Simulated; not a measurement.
# How long does r²SCAN take for NbOs3?

The system is a crystal of composition NbOs3. A relaxation of cell and atoms at the r²SCAN level (4 atoms, 6×6×2 k mesh) needed 35 s, on 1 thread of an Arm Neoverse V2. Every run below took under five minutes.

Starting cell: 4 atoms, space group P-6m2, edges of 2.781, 2.781 and 9.123 Å, angles of 90°, 90° and 120°, 15.28 Å³ per atom. Relaxations of cell and atoms, run with an electronic-structure code. Settings: no spin polarisation.

| Method | Basis | k mesh | Relaxed volume (Å³/atom) | Gap (eV) | Wall time | Hardware |
| --- | --- | --- | --- | --- | --- | --- |
| PBE | PAW, 420 eV | 18×18×6 | 15.19 | none | 2.8 min | 1 thread, Arm Neoverse V1 |
| r²SCAN | PAW, 500 eV | 6×6×2 | 14.98 | none | 35 s | 1 thread, Arm Neoverse V2 |

No cost ratio is given, since the runs differ in hardware and settings.

The r²SCAN run was launched with `dft run input.yaml --threads 1 --pin off --max-ram 2560MiB --backend cpu --events-out ev --progress --plain --runs-dir out`.

Each time is the wall time of a single run on a host shared with other jobs, which makes it rough. The times of the program are those of a development build of December 2026. The results hold for the settings shown, and need not be converged.
